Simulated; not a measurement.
The cost of calculations on C4H

C4H has 5 atoms, and is taken here with a charge of +1 and with spin multiplicity 1. A run at the CCSD(T)/def2-TZVPP level (138 basis functions) finished in 21 s, on 4 threads of an Arm Neoverse V1, building on an earlier run. Every run below took under a minute.

Neighbour distances: C–C 1.24 to 1.34 Å, C–H 1.08 Å. Single points, run with an electronic-structure code. Settings: no search from other starts; started from an earlier run. Each run used 4 threads of an Arm Neoverse V1.

Method    Basis                       Energy (hartree)  Correlation energy (hartree)  HOMO–LUMO gap (eV)  Wall time  Notes
PBE-D4    def2-TZVP (130 functions)   −152.23365        –                             –                   8.0 s      also forces
PBE0-D4   def2-TZVP (130 functions)   −152.22757        –                             1.75                8.0 s
ωB97X-V   def2-TZVP (130 functions)   −152.36778        –                             6.29                10 s
PBE-QIDH  def2-TZVP (130 functions)   −152.18400        –                             –                   7.0 s      4 frozen orbitals
CCSD(T)   def2-TZVPP (138 functions)  −152.08797        −0.58562                      –                   21 s       4 frozen orbitals

No ratio to PBE-D4/def2-TZVP is drawn for the higher levels, since the runs differ in settings.

The CCSD(T)/def2-TZVPP run was launched with:
    dft run in.yaml --threads 4 --pin off --events-out ev --progress --plain --max-ram 3916MiB

Each time is the wall time of a single run on a shared host, where other jobs can slow it. The times of the program are those of a development build of December 2026. The results hold for the settings shown, and need not be converged.
